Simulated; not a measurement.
# AlSiP: results and run times by method

AlSiP has 3 atoms, and is taken here as neutral and with spin multiplicity 3, which need not be its ground state. A run at the CCSDT(Q)/cc-pVDZ level (54 basis functions) needed 3.8 min, on 1 thread of an Intel Xeon at 2.5 GHz.

Neighbour distances: Si–P 1.98 Å, Al–Si 2.59 Å. Single points, run with an electronic-structure code. Settings: cc-pVDZ (54 functions). Each one ran with 1 thread of an Intel Xeon at 2.5 GHz.

| Method | Energy (hartree) | Correlation energy (hartree) | Wall time | Notes |
| --- | --- | --- | --- | --- |
| PBE | −872.72191 | – | 32 s | unrestricted |
| revPBE | −872.98845 | – | 30 s | unrestricted |
| r²SCAN | −873.07447 | – | 47 s | unrestricted |
| HF | −871.48903 | – | 55 s | unrestricted |
| B3LYP | −873.20495 | – | 31 s | unrestricted |
| PBE0 | −872.78879 | – | 37 s | unrestricted |
| ωB97M-V | −873.09781 | – | 63 s | unrestricted |
| B2PLYP | −872.77381 | – | 44 s | 15 frozen orbitals; unrestricted |
| MP2 | −871.68844 | −0.19941 | 40 s | 15 frozen orbitals; unrestricted |
| RPA@PBE | −871.87140 | −0.43511 | 41 s | 15 frozen orbitals; unrestricted |
| BCCD(T) | −871.75307 | −0.28466 | 1.8 min | 15 frozen orbitals; restricted open-shell |
| CCSDT(Q) | −871.75711 | −0.28870 | 3.8 min | 15 frozen orbitals; restricted open-shell |

No ratio to PBE is drawn for the higher levels, because of different settings or searches for a lower state. ⟨S²⟩ of the unrestricted determinant reaches 2.19, against 2.00 for a pure spin state. The T1 diagnostic reaches 0.074, so coupled cluster is less dependable here than usual. A busy host probably lengthened the runs of HF, MP2 and BCCD(T).

The CCSDT(Q) run was launched with `dft run in.yaml --threads 1 --pin off --events-out ev --progress --plain --max-ram 2393MiB`.

Times are wall-clock times, each measured once on a shared host, where other jobs can slow it. The times of the program are those of a development build of December 2026. Unless noted, its times include a search for a lower state from other starts. The results hold for the settings shown, and need not be converged.
